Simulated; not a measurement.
What PBE and CCSD(T) cost for C2H5ClOSi

C2H5ClOSi (SMILES C[Si]1(Cl)CO1) has 10 atoms, and is taken here as neutral and with spin multiplicity 1. A run at the CCSD(T)/def2-TZVPP level (247 basis functions) needed 2.1 min, on 4 threads of an Arm Neoverse V1. Every run below took under five minutes.

Neighbour distances include: Si–Cl 2.04 Å, Si–O 1.64 Å, Si–C 1.80 to 1.84 Å, C–O 1.50 Å. Single points, computed with an electronic-structure code. Each one ran with 4 threads of an Arm Neoverse V1.

Method     Basis                       Energy (hartree)  Correlation energy (hartree)  HOMO–LUMO gap (eV)  Dipole (D)  Wall time  Notes
PBE-D4     def2-TZVPP (247 functions)  −903.76538        –                             5.72                2.31        2.5 s      also forces
r²SCAN-D4  def2-TZVPP (247 functions)  −904.14500        –                             6.30                2.39        4.6 s      also forces
B3LYP-D4   def2-TZVPP (247 functions)  −904.33143        –                             7.45                2.45        4.6 s      also forces
PBE0-D4    def2-TZVPP (247 functions)  −903.83894        –                             7.92                –           3.0 s
ωB97X-V    def2-TZVPP (247 functions)  −904.11978        –                             12.36               –           7.5 s
B2PLYP     def2-TZVPP (247 functions)  −903.90909        –                             –                   –           5.5 s      13 frozen orbitals
MP2        def2-QZVPP (461 functions)  −903.06139        −0.95207                      –                   –           20 s       13 frozen orbitals
CCSD(T)    def2-TZVPP (247 functions)  −903.04366        −0.96370                      –                   –           2.1 min    13 frozen orbitals

On like hardware and at like settings, r²SCAN-D4/def2-TZVPP took about 1.9 times as long as PBE-D4/def2-TZVPP, and B3LYP-D4/def2-TZVPP about 1.9 times. No ratio to PBE-D4/def2-TZVPP is drawn for the other higher levels, since the runs differ in settings.

The CCSD(T)/def2-TZVPP run was launched with:
    dft run in.yaml --threads 4 --pin off --events-out ev --progress --plain --max-ram 10444MiB

Times are wall-clock times, each measured once on a shared host, where other jobs can slow it. The program was a development build of December 2026, and later builds may differ in speed. Unless noted, its times include a search for a lower state from other starts. Results belong to these settings; their convergence is not shown here.
